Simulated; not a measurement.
# C4H5BSSe at 3 levels of theory: results, times and hardware

C4H5BSSe (SMILES Bc1ccc(S)[se]1) has 12 atoms, and is taken here as neutral and with spin multiplicity 1. A run at the CCSD(T)/def2-SVP level (145 basis functions) took 85 s, on 2 threads of an Intel Xeon at 2.5 GHz (Skylake/Cascade Lake).

Neighbour distances include: C–Se 1.87 to 1.90 Å, C–S 1.75 Å, C–C 1.39 to 1.41 Å, B–C 1.51 Å. Single points, run with an electronic-structure code. Each run used 2 threads of an Intel Xeon at 2.5 GHz (Skylake/Cascade Lake).
- MP2 (def2-TZVPP, 315 functions; 19 frozen orbitals): 48 s; energy −2977.66274 hartree, correlation energy −1.18539 hartree
- CCSD(T) (def2-SVP, 145 functions; 19 frozen orbitals): 85 s; energy −2976.90204 hartree, correlation energy −1.05905 hartree

No ratio is drawn from the two times, since the runs differ in settings.

Another geometry was used too. Neighbour distances include: C–Se 1.86 to 1.90 Å, C–S 1.75 Å, C–C 1.37 to 1.40 Å, B–C 1.52 Å. Single point, computed with an electronic-structure code. Settings: def2-SVP (145 functions); no search from other starts. r²SCAN-D4 took 6.0 s on 2 threads of an Intel Xeon at 2.5 GHz (Skylake/Cascade Lake). Result: energy −2979.31151 hartree, HOMO–LUMO gap 3.11 eV.

The CCSD(T)/def2-SVP run was launched with `dft run input.yaml --threads 2 --pin off --max-ram 5220MiB --events-out events.jsonl --progress --plain --runs-dir runs`.

Each time is the wall time of a single run on a host shared with other jobs, which makes it rough. The times of the program are those of a development build of December 2026. Unless noted, its times include a search for a lower state from other starts. Results belong to these settings; their convergence is not shown here.
